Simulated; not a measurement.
Timings for CuCd16Si15P32: r²SCAN and HSE06

The system is a supercell of composition CuCd16Si15P32. A run at the HSE06 level (64 atoms, 1×1×1 shifted k mesh) took 48 s, on one NVIDIA GB200 GPU and 8 threads of an Arm Neoverse V2. Every run below took under a minute.

Cell: 64 atoms, edges of 11.289, 11.289 and 10.501 Å, angles of 90°, 20.91 Å³ per atom. Single points with forces, populations and analysis of states, computed with an electronic-structure code. Settings: a 1×1×1 shifted k mesh; spin-polarised; symmetry off. Each one ran with one NVIDIA GB200 GPU and 8 threads of an Arm Neoverse V2.

Method  Basis        Gap (eV)  Largest force (eV/Å)  Net moment (μB)  Wall time
r²SCAN  PAW, 500 eV  0.20      0.233                 1.00             7.2 s
HSE06   PAW, 420 eV  –         0.365                 –                48 s

No cost ratio is given, since the runs differ in settings. At one k point in this cell, the results of HSE06 may be off.

The HSE06 run was launched with:
    dft run in.yaml --threads 8 --pin off --max-ram 118750MiB --runs-dir r --events-out ev --progress --plain --backend cuda --devices 0, --max-vram 170GiB

Each time is the wall time of a single run on a host shared with other jobs, which makes it rough. Other jobs may have used the GPU too. The times of the program are those of a development build of December 2026. With spin, its times can include a search for a lower state. Gaps lie between the cell's highest filled and lowest empty level on the k mesh. The results hold for the settings shown, and need not be converged.
